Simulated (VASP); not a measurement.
# NaAg2SbS4 at 2 levels of theory: results, times and hardware

The system is a crystal of composition NaAg2SbS4. A run at the r²SCAN level (8 atoms, 5×5×6 k mesh) finished in 22 min in VASP, with 1 MPI rank on an Intel Xeon.

Starting cell: 8 atoms, space group I-42m, edges of 6.296 Å, angles of 115.4°, 115.4° and 98.2°, 23.34 Å³ per atom. Relaxation of cell and atoms, run with VASP 6.6.1. Settings: plane waves to 500 eV with PAW (Ag, Na_pv, S, Sb); a 6×6×6 k mesh; no spin polarisation. PBE took 37 min with 1 MPI rank on an Intel Xeon (Emerald Rapids). Result: relaxed volume 25.98 Å³/atom, gap 0.68 eV.

Another cell: 8 atoms, space group I-42m, edges of 6.327 Å, angles of 115.4°, 115.4° and 98.2°, 23.69 Å³ per atom. Single point with forces and stress, computed with VASP 6.6.1. Settings: plane waves to 550 eV with PAW (Ag, Na_pv, S, Sb); a 5×5×6 k mesh; no spin polarisation; symmetry off. r²SCAN took 22 min with 1 MPI rank on an Intel Xeon. Result: gap 0.85 eV, pressure 2.4 GPa, largest force 0.662 eV/Å.

The forces show that the atoms are well away from equilibrium. The time of r²SCAN includes a first step with PBE, which took 6.7 min.

Each step of the r²SCAN run was launched with `mpirun -np 1 vasp_std > vasp.out`.

Times are wall-clock times, each measured once on a shared host, where other jobs can slow it. Gaps are read on the k mesh, which can miss the band edges. Results belong to these settings; their convergence is not shown here.
